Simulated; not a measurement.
Timings for Pt3P: PBE, RPA@PBE and more

Pt3P has 4 atoms, and is taken here with a charge of −1 and with spin multiplicity 5, which need not be its ground state. A run at the RPA@PBE/def2-TZVPD level (172 basis functions) needed 9.5 s, on 4 threads of an AMD EPYC 7B13 (Zen 3), building on an earlier run. Every run below took under five minutes.

Neighbour distances: Pt–Pt 2.79 Å, Pt–P 2.20 to 2.28 Å. Single points, computed with an electronic-structure code. Settings: def2-TZVPD (172 functions); unrestricted; no search from other starts; core potential; started from an earlier run. Each run used 4 threads of an AMD EPYC 7B13 (Zen 3).

Method     Energy (hartree)  Correlation energy (hartree)  Wall time  Notes
PBE-D4     −699.52009        –                             4.9 s
r²SCAN-D4  −699.65155        –                             12 s
HSE06-D4   −699.34186        –                             7.5 s
PBE0-D4    −699.34754        –                             11 s
ωB97M-V    −699.15626        –                             68 s
B2PLYP     −698.80853        –                             13 s       5 frozen orbitals
MP2        −697.55695        −1.52088                      7.0 s      5 frozen orbitals
RPA@PBE    −697.93043        −2.02545                      9.5 s      5 frozen orbitals

No ratio to PBE-D4 is drawn for the higher levels, because of a start from an earlier run. ⟨S²⟩ of the unrestricted determinant reaches 6.30, against 6.00 for a pure spin state.

The RPA@PBE run was launched with:
    dft run in.yaml --threads 4 --pin off --events-out ev --progress --plain --max-ram 3916MiB

Times are wall-clock times, each measured once on a shared host, where other jobs can slow it. The program was a development build of December 2026, and later builds may differ in speed. Results belong to these settings; their convergence is not shown here.
